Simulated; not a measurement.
# What HF and r²SCAN cost for CF2Si2

CF2Si2 has 5 atoms, and is taken here as neutral and with spin multiplicity 1. A run at the r²SCAN-D4/def2-SVP level (78 basis functions) finished in 1.5 s, on 1 thread of an Intel Xeon 6975P-C (Granite Rapids). Every run below took under ten seconds.

Neighbour distances: Si–F 1.69 Å, Si–C 1.79 to 1.87 Å, C–F 1.40 Å. Single points, run with an electronic-structure code. Each run used 1 thread of an Intel Xeon 6975P-C (Granite Rapids).
- r²SCAN-D4 (def2-SVP, 78 functions; no search from other starts): 1.5 s; energy −816.16365 hartree, HOMO–LUMO gap 1.67 eV
- HF (STO-3G, 33 functions): 0.16 s; energy −804.54408 hartree

No ratio is drawn from the two times, since the runs differ in settings.

The r²SCAN-D4/def2-SVP run was launched with `dft run input.yaml --threads 1 --pin off --max-ram 2610MiB --events-out events.jsonl --progress --plain --runs-dir runs`.

Each time is the wall time of a single run on a shared host, where other jobs can slow it. The program was a development build of December 2026, and later builds may differ in speed. Unless noted, its times include a search for a lower state from other starts. Results belong to these settings; their convergence is not shown here.
